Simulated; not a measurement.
# Timings for CH3ClSi3: HF and r²SCAN

CH3ClSi3 (SMILES Cl[Si]1=[SiH]C=[SiH]1) has 8 atoms, and is taken here as neutral and with spin multiplicity 1. A run at the r²SCAN-D4/def2-SVP level (101 basis functions) took 2.2 s, on 2 threads of an Arm Neoverse V1.

Neighbour distances include: Si–Cl 2.19 Å, Si–Si 2.38 Å, Si–C 1.81 to 1.82 Å, Si–H 1.48 Å. Single points, run with an electronic-structure code. Each one ran with 2 threads of an Arm Neoverse V1.
- r²SCAN-D4 (def2-SVP, 101 functions; no search from other starts): 2.2 s; energy −1367.93840 hartree
- HF (STO-3G, 44 functions): 0.20 s; energy −1350.44205 hartree

No cost ratio is given, since the runs differ in settings.

The r²SCAN-D4/def2-SVP run was launched with `dft run input.yaml --threads 2 --pin off --max-ram 4350MiB --events-out events.jsonl --progress --plain --runs-dir runs`.

Each time is the wall time of a single run on a host shared with other jobs, which makes it rough. The program was a development build of December 2026, and later builds may differ in speed. Unless noted, its times include a search for a lower state from other starts. Results belong to these settings; their convergence is not shown here.
